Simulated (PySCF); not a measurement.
What HCTH407 and PBE0 cost for C8H12

C8H12 (SMILES CCC1C2CC3C1C23) has 20 atoms, and is taken here as neutral and with spin multiplicity 1. A TDDFT calculation at the PBE0/def2-SVPD level (256 basis functions) took 52 s in PySCF, on 1 thread of an Intel Xeon Platinum 8488C (Sapphire Rapids). Every run below took under a minute.

Neighbour distances: C–C 1.50 to 1.55 Å, C–H 1.07 to 1.09 Å. TDDFT calculations with polarisability, run with PySCF 2.14.0 (with in-house routines). Settings: density fitting. Each one ran with 1 thread of an Intel Xeon Platinum 8488C (Sapphire Rapids).

Method   Basis                      Lowest singlet excitation (eV)  HOMO–LUMO gap (eV)  Wall time  Notes
HCTH407  6-31G (96 functions)       7.72                            7.66                16 s       3 singlets; Tamm–Dancoff
PBE0     def2-SVPD (256 functions)  6.97                            8.02                52 s       6 singlets and 2 triplets

No ratio is drawn from the two times, since the runs differ in settings.

Times are wall-clock times, each measured once on a host shared with other jobs, which makes it rough. Results belong to these settings; their convergence is not shown here.
